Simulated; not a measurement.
C5H12Ge: results and run times by method

C5H12Ge (SMILES CC1(C)[CH2][GeH2][CH2]1) has 18 atoms, and is taken here as neutral and with spin multiplicity 1. A run at the r²SCAN-D4/def2-SVP level (162 basis functions) took 2.1 s, on 4 threads of an Intel Xeon Platinum 8259CL (Cascade Lake). Every run below took under ten seconds.

Neighbour distances: Ge–C 1.98 Å, C–C 1.52 to 1.55 Å, Ge–H 1.51 Å, C–H 1.09 Å. Single points, computed with an electronic-structure code. Each one ran with 4 threads of an Intel Xeon Platinum 8259CL (Cascade Lake).

Method     Basis                     Energy (hartree)  Wall time  Notes
r²SCAN-D4  def2-SVP (162 functions)  −2274.19775       2.1 s      no search from other starts
HF         STO-3G (55 functions)     −2245.80071       0.38 s

No ratio is drawn from the two times, since the runs differ in settings.

The r²SCAN-D4/def2-SVP run was launched with:
    dft run input.yaml --threads 4 --pin off --max-ram 7830MiB --events-out events.jsonl --progress --plain --runs-dir runs

Times are wall-clock times, each measured once on a shared host, where other jobs can slow it. The times of the program are those of a development build of December 2026. Unless noted, its times include a search for a lower state from other starts. The results hold for the settings shown, and need not be converged.
